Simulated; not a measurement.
# C4H10F2Si at 3 levels of theory: results, times and hardware

C4H10F2Si (SMILES CC(CF)C[SiH2]F) has 17 atoms, and is taken here as neutral and with spin multiplicity 1. A run at the CCSD(T)/def2-SVP level (152 basis functions) took 52 s, on 4 threads of an Arm Neoverse V1. Every run below took under a minute.

Neighbour distances include: Si–F 1.64 Å, Si–C 1.89 Å, C–F 1.40 Å, C–C 1.52 to 1.54 Å. Single points, computed with an electronic-structure code. Each one ran with 4 threads of an Arm Neoverse V1.

| Method | Basis | Energy (hartree) | Correlation energy (hartree) | Wall time | Notes |
| --- | --- | --- | --- | --- | --- |
| MP2 | def2-TZVPP (368 functions) | −646.65215 | −1.32089 | 13 s | 11 frozen orbitals |
| CCSD(T) | def2-SVP (152 functions) | −645.94078 | −1.13892 | 52 s | 11 frozen orbitals |

No cost ratio is given, since the runs differ in settings.

Another geometry was used too. Neighbour distances include: Si–F 1.61 Å, Si–C 1.90 Å, C–F 1.37 Å, C–C 1.53 Å. Single point, computed with an electronic-structure code. Settings: def2-SVP (152 functions); no search from other starts. r²SCAN-D4 took 2.6 s on 4 threads of an Arm Neoverse V1. Result: energy −647.10346 hartree.

The CCSD(T)/def2-SVP run was launched with `dft run input.yaml --threads 4 --pin off --max-ram 7830MiB --events-out events.jsonl --progress --plain --runs-dir runs`.

Each time is the wall time of a single run on a host shared with other jobs, which makes it rough. The program was a development build of December 2026, and later builds may differ in speed. Unless noted, its times include a search for a lower state from other starts. Results belong to these settings; their convergence is not shown here.
